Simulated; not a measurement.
# C7H5O2: results and run times by method

C7H5O2 has 14 atoms, and is taken here as neutral and with spin multiplicity 2. A run at the RPA@HF/aug-cc-pVDZ level (252 basis functions) took 6.9 min, on 2 threads of an AMD EPYC 7R13 (Zen 3). Every run below took under ten minutes.

Neighbour distances: C–O 1.25 Å, C–C 1.39 to 1.54 Å, C–H 1.08 to 1.09 Å. Single points, computed with an electronic-structure code. Settings: unrestricted. Hardware for each run: 2 threads of an AMD EPYC 7R13 (Zen 3).

| Method | Basis | Energy (hartree) | Correlation energy (hartree) | Dipole (D) | Wall time | Notes |
| --- | --- | --- | --- | --- | --- | --- |
| B97M-V | def2-mTZVP (196 functions) | −420.23813 | – | 3.17 | 2.8 min | no search from other starts; also forces |
| RPA@HF | aug-cc-pVDZ (252 functions) | −419.07901 | −1.34900 | – | 6.9 min | 9 frozen orbitals |

No ratio is drawn from the two times, since the runs differ in settings. ⟨S²⟩ of the unrestricted determinant reaches 1.53, against 0.75 for a pure spin state.

Another geometry was used too. Neighbour distances: C–O 1.26 Å, C–C 1.40 to 1.55 Å, C–H 1.10 Å. Single points, run with an electronic-structure code. Settings: def2-TZVPD (384 functions); unrestricted; no search from other starts. Hardware for each run: 4 threads of an Arm Neoverse V2.

| Method | Energy (hartree) | Wall time | Notes |
| --- | --- | --- | --- |
| PBE-D4 | −419.82408 | 71 s | started from an earlier run |
| PBE0-D4 | −419.82115 | 5.4 min |  |

No ratio is drawn from the two times, since the runs differ in settings.

The RPA@HF/aug-cc-pVDZ run was launched with `dft run in.yaml --threads 2 --pin off --events-out ev --progress --plain --max-ram 31744MiB --backend cpu`.

Each time is the wall time of a single run on a shared host, where other jobs can slow it. The program was a development build of December 2026, and later builds may differ in speed. Unless noted, its times include a search for a lower state from other starts. The results hold for the settings shown, and need not be converged.
